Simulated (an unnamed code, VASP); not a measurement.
# The cost of calculations on RhO

The system is a crystal of composition RhO. A relaxation of cell and atoms at the r²SCAN level (4 atoms, 6×6×4 k mesh) took 92 s in the unnamed code, on 1 thread of an Arm Neoverse V1.

Starting cell: 4 atoms, space group P6_3/mmc, edges of 3.302, 3.302 and 4.689 Å, angles of 90°, 90° and 120°, 11.07 Å³ per atom. Relaxation of cell and atoms, run with the unnamed code. Further output: populations. Settings: plane waves to 500 eV with PAW; a 6×6×4 k mesh; spin-polarised. r²SCAN took 92 s on 1 thread of an Arm Neoverse V1. Result: relaxed volume 11.32 Å³/atom, no gap, net moment 3.39 μB.

Another cell: 4 atoms, space group P6_3/mmc, edges of 3.043, 3.043 and 5.329 Å, angles of 90°, 90° and 120°, 10.69 Å³ per atom. Single point with forces, stress and populations, run with VASP 6.6.1. Settings: plane waves to 600 eV with PAW (O, Rh_pv); a 6×6×4 k mesh; spin-polarised; PBEsol. Result: no gap, pressure −0.3 GPa, net moment 0.67 μB.

The r²SCAN run was launched with `dft run input.yaml --threads 1 --pin off --max-ram 2560MiB --backend cpu --events-out ev --progress --plain --runs-dir out`.

Times are wall-clock times, each measured once on a shared host, where other jobs can slow it. The times of the unnamed code are those of a development build of December 2026. With spin, its times can include a search for a lower state. Some runs may not have reached the lowest state. The results hold for the settings shown, and need not be converged.
